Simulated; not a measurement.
# How long does PBE0 take for YbAgO2?

The system is a crystal of composition YbAgO2. A run at the PBE0 level (4 atoms, 4×4×4 k mesh) finished in 63 s, on 4 threads of an Arm Neoverse V1, building on an earlier run. Every run below took under five minutes.

Starting cell: 4 atoms, space group R-3m, edges of 6.117 Å, angles of 32.8°, 14.95 Å³ per atom. Relaxations at fixed volume, computed with an electronic-structure code. Further output: populations. Settings: an 8×8×8 k mesh; spin-polarised; started from an earlier run. Hardware for each run: 4 threads of an Arm Neoverse V2.

| Method | Basis | Gap (eV) | Net moment (μB) | Wall time | Notes |
| --- | --- | --- | --- | --- | --- |
| LDA+U | PAW, 420 eV | 0.70 | 1.00 | 18 s | U = 6 eV on Yb |
| PBE-D4+U | PAW, 420 eV | 0.82 | 1.00 | 12 s | U = 6 eV on Yb |
| r²SCAN-D3(BJ)-ATM+U | PAW, 500 eV | 1.28 | 1.00 | 48 s | U = 4 eV on Yb |

No ratio to PBE-D4+U is drawn for r²SCAN-D3(BJ)-ATM+U, since the runs differ in settings.

The cell is the same as at the start above. Single points with forces, stress and populations, computed with an electronic-structure code. Settings: plane waves to 420 eV with PAW; a 4×4×4 k mesh; spin-polarised. Hardware for each run: 4 threads of an Arm Neoverse V1.

| Method | Gap (eV) | Pressure (GPa) | Largest force (eV/Å) | Net moment (μB) | Wall time | Notes |
| --- | --- | --- | --- | --- | --- | --- |
| PBE | none | −3.4 | 0.220 | 1.00 | 3.1 s | also fields on a grid |
| PBE0 | 2.96 | −6.6 | 0.023 | 1.00 | 63 s | started from an earlier run; also DOS |

No ratio is drawn from the two times, since the runs differ in settings. PBE0 gives a gap of 2.96 eV where PBE gives none.

The PBE0 run was launched with `dft run input.yaml --threads 4 --pin off --max-ram 6144MiB --backend cpu --events-out ev --progress --plain --runs-dir out`.

Times are wall-clock times, each measured once on a shared host, where other jobs can slow it. The program was a development build of December 2026, and later builds may differ in speed. With spin, its times can include a search for a lower state. Gaps are read on the k mesh, which can miss the band edges. The 4×4×4 mesh is coarse, and a denser one would cost more. The results hold for the settings shown, and need not be converged.
